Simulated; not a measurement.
# How long does CCSD(T) take for C3H4N?

C3H4N has 8 atoms, and is taken here with a charge of +1 and with spin multiplicity 1. A run at the CCSD(T)/def2-TZVPP level (180 basis functions) finished in 38 s, on 2 threads of an Arm Neoverse V2. Every run below took under a minute.

Neighbour distances: C–N 1.13 Å, C–C 1.20 Å, N–H 1.10 Å, C–H 1.07 to 1.08 Å. No bond of normal length joins CH2N and C2H2, which come within 1.85 Å. Single points, run with an electronic-structure code. Settings: def2-TZVPP (180 functions). Hardware for each run: 2 threads of an Arm Neoverse V2.

| Method | Energy (hartree) | Correlation energy (hartree) | HOMO–LUMO gap (eV) | Wall time | Notes |
| --- | --- | --- | --- | --- | --- |
| PBE-D4 | −170.91168 | – | – | 1.6 s |  |
| r²SCAN-D4 | −171.02186 | – | – | 2.8 s |  |
| B3LYP-D4 | −171.14109 | – | – | 2.3 s |  |
| PBE0-D4 | −170.91565 | – | 6.67 | 2.2 s |  |
| ωB97M-V | −171.06158 | – | – | 6.0 s |  |
| CCSD(T) | −170.77193 | −0.70412 | – | 38 s | 4 frozen orbitals |

With matching settings and hardware, r²SCAN-D4 took about 1.8 times as long as PBE-D4, ωB97M-V about 3.9 times and CCSD(T) about 24 times.

The CCSD(T) run was launched with `dft run in.yaml --threads 2 --pin off --events-out ev --progress --plain --max-ram 4352MiB`.

Each time is the wall time of a single run on a host shared with other jobs, which makes it rough. The program was a development build of December 2026, and later builds may differ in speed. Unless noted, its times include a search for a lower state from other starts. Results belong to these settings; their convergence is not shown here.
